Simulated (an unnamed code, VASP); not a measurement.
# N12: PBE and r²SCAN

The system is a disordered cell of composition N12. A relaxation of the atoms at the r²SCAN level (12 atoms, 1×1×1 k mesh) finished in 1.8 min in the unnamed code, on 1 thread of an Arm Neoverse V2.

Starting cell: 12 atoms, edges of 7.034 Å, angles of 90°, 29.00 Å³ per atom. Relaxation of the atoms, computed with the unnamed code. Settings: plane waves to 500 eV with PAW; a 1×1×1 k mesh; no spin polarisation. r²SCAN took 1.8 min on 1 thread of an Arm Neoverse V2. Result: gap 8.57 eV.

Another structure of this composition: 12 atoms, edges of 7.677 Å, angles of 90°, 37.70 Å³ per atom. Single point with forces and stress, computed with VASP 6.6.1. Settings: plane waves to 1000 eV with PAW (N_h); a 1×1×1 k mesh; no spin polarisation; PBE. Result: pressure 0.1 GPa, largest force 0.075 eV/Å.

The r²SCAN run was launched with `dft run input.yaml --threads 1 --pin off --max-ram 3072MiB --backend cpu --events-out ev --progress --plain --runs-dir out`.

Each time is the wall time of a single run on a host shared with other jobs, which makes it rough. The times of the unnamed code are those of a development build of December 2026. Gaps lie between the cell's highest filled and lowest empty level on the k mesh. The 1×1×1 mesh is coarse, and a denser one would cost more. The results hold for the settings shown, and need not be converged.
